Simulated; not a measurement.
# CH5CaN at 2 levels of theory: results, times and hardware

CH5CaN (SMILES C=[NH+][CaH2-]) has 8 atoms, and is taken here as neutral and with spin multiplicity 1. A run at the r²SCAN-D4/def2-SVP level (77 basis functions) took 6.0 s, on 1 thread of an AMD EPYC (Zen 3).

Neighbour distances include: Ca–N 2.63 Å, C–N 1.25 Å, Ca–H 1.78 to 1.79 Å, N–H 1.02 Å. Single points, computed with an electronic-structure code. Hardware for each run: 1 thread of an AMD EPYC (Zen 3).

| Method | Basis | Energy (hartree) | Wall time | Notes |
| --- | --- | --- | --- | --- |
| r²SCAN-D4 | def2-SVP (77 functions) | −773.10711 | 6.0 s | no search from other starts |
| HF | STO-3G (28 functions) | −763.84196 | 0.70 s |  |

No cost ratio is given, since the runs differ in settings.

The r²SCAN-D4/def2-SVP run was launched with `dft run input.yaml --threads 1 --pin off --max-ram 2610MiB --events-out events.jsonl --progress --plain --runs-dir runs`.

Each time is the wall time of a single run on a host shared with other jobs, which makes it rough. The program was a development build of December 2026, and later builds may differ in speed. Unless noted, its times include a search for a lower state from other starts. Results belong to these settings; their convergence is not shown here.
